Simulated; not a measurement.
# What r²SCAN and CCSD(T) cost for C4H7B

C4H7B (SMILES B1C=CCC1) has 12 atoms, and is taken here as neutral and with spin multiplicity 1. A run at the CCSD(T)/def2-SVP level (105 basis functions) needed 6.0 s, on 2 threads of an Intel Xeon at 2.7 GHz. Every run below took under ten seconds.

Neighbour distances: C–C 1.36 to 1.54 Å, B–C 1.54 to 1.58 Å, C–H 1.09 to 1.11 Å, B–H 1.21 Å. Single points, computed with an electronic-structure code. Each run used 2 threads of an Intel Xeon at 2.7 GHz.
- PBE0 (def2-TZVPD, 248 functions; also forces): 6.6 s; energy −181.29832 hartree, HOMO–LUMO gap 6.44 eV, dipole 1.41 D
- MP2 (def2-TZVPP, 253 functions; 5 frozen orbitals): 5.1 s; energy −181.03003 hartree, correlation energy −0.75182 hartree
- CCSD(T) (def2-SVP, 105 functions; 5 frozen orbitals): 6.0 s; energy −180.78002 hartree, correlation energy −0.69642 hartree

No ratio to PBE0/def2-TZVPD is drawn for MP2/def2-TZVPP or CCSD(T)/def2-SVP, since the runs differ in settings.

Another geometry was used too. Neighbour distances: C–C 1.34 to 1.54 Å, B–C 1.53 to 1.58 Å, C–H 1.08 to 1.09 Å, B–H 1.17 Å. Single point, run with an electronic-structure code. Settings: def2-SVP (105 functions); no search from other starts. r²SCAN-D4 took 1.8 s on 2 threads of an Intel Xeon at 2.7 GHz. Result: energy −181.21325 hartree.

The CCSD(T)/def2-SVP run was launched with `dft run input.yaml --threads 2 --pin off --max-ram 4350MiB --events-out events.jsonl --progress --plain --runs-dir runs`.

Each time is the wall time of a single run on a shared host, where other jobs can slow it. The program was a development build of December 2026, and later builds may differ in speed. Unless noted, its times include a search for a lower state from other starts. The results hold for the settings shown, and need not be converged.
